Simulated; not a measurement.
# C9H18O: results and run times by method

C9H18O (SMILES CCCCC(=O)CCCC) has 28 atoms, and is taken here as neutral and with spin multiplicity 1. A run at the CCSD(T)/def2-TZVPP level (562 basis functions) needed 3.9 min, on one NVIDIA H100 GPU and 4 threads of an AMD EPYC 7R13 (Zen 3).

Neighbour distances: C–O 1.21 Å, C–C 1.51 to 1.53 Å, C–H 1.09 to 1.10 Å. Single points, computed with an electronic-structure code. Hardware for each run: one NVIDIA H100 GPU and 4 threads of an AMD EPYC 7R13 (Zen 3).

| Method | Basis | Energy (hartree) | Correlation energy (hartree) | HOMO–LUMO gap (eV) | Dipole (D) | Wall time | Notes |
| --- | --- | --- | --- | --- | --- | --- | --- |
| BLYP-D4 | def2-TZVPP (562 functions) | −429.01774 | – | 4.06 | – | 5.5 s |  |
| revPBE-D4 | def2-TZVPP (562 functions) | −429.12848 | – | 4.04 | – | 6.0 s |  |
| B97M-V | def2-TZVPP (562 functions) | −429.18943 | – | 4.85 | – | 7.5 s |  |
| r²SCAN-D4 | def2-TZVPP (562 functions) | −428.94147 | – | 4.56 | 2.72 | 8.0 s | also forces |
| HSE06-D4 | def2-TZVPP (562 functions) | −428.66885 | – | 5.95 | – | 4.8 s |  |
| PBE0-D4 | def2-TZVPP (562 functions) | −428.69622 | – | 6.74 | – | 4.6 s |  |
| r²SCAN0-D4 | def2-TZVPP (562 functions) | −428.90443 | – | 7.09 | – | 6.5 s |  |
| B2PLYP | def2-TZVPP (562 functions) | −428.80447 | – | – | – | 6.5 s | 10 frozen orbitals |
| MP2 | def2-QZVPP (1110 functions) | −428.25087 | −1.89947 | – | – | 20 s | 10 frozen orbitals |
| RPA@PBE | def2-TZVPP (562 functions) | −429.18613 | −2.95298 | – | – | 14 s | 10 frozen orbitals |
| CCSD(T) | def2-TZVPP (562 functions) | −428.28389 | −1.95222 | – | – | 3.9 min | 10 frozen orbitals |

No ratio to BLYP-D4/def2-TZVPP is drawn for the higher levels, because of different settings or a GPU on a shared host.

The CCSD(T)/def2-TZVPP run was launched with `dft run in.yaml --threads 4 --pin off --events-out ev --progress --plain --max-ram 66560MiB --backend cuda --devices 0, --max-vram 37GiB`.

Each time is the wall time of a single run on a shared host, where other jobs can slow it. Other jobs may have used the GPU too. The program was a development build of December 2026, and later builds may differ in speed. Unless noted, its times include a search for a lower state from other starts. Results belong to these settings; their convergence is not shown here.
